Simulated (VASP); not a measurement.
# Ru: results and run times by method

The system is a crystal of composition Ru. A relaxation of cell and atoms at the r²SCAN level (8 atoms, 8×8×8 k mesh) took 7.0 min in VASP, with 4 MPI ranks on an Intel Xeon 6975P-C (Granite Rapids). Every run below took under ten minutes.

Starting cell: 8 atoms, space group Pm-3n, edges of 4.790 Å, angles of 90°, 13.73 Å³ per atom. Relaxation of cell and atoms, computed with VASP 6.6.1. Settings: plane waves to 600 eV with PAW (Ru_pv); an 8×8×8 k mesh; no spin polarisation. r²SCAN took 7.0 min with 4 MPI ranks on an Intel Xeon 6975P-C (Granite Rapids). Result: relaxed volume 13.98 Å³/atom, no gap.

The time of r²SCAN includes a first step with PBE, which took 35 s.

The cell is the same as at the start above. Single point, computed with VASP 6.6.1. Settings: plane waves to 520 eV with PAW (Ru_pv); a 4×4×4 k mesh; no spin polarisation. PBE took 39 s with 1 MPI rank on an Intel Xeon 6975P-C (Granite Rapids). Result: no gap, pressure 9.6 GPa.

Each step of the r²SCAN run was launched with `mpirun -np 4 vasp_std > vasp.out`.

Each time is the wall time of a single run on a shared host, where other jobs can slow it. Results belong to these settings; their convergence is not shown here.
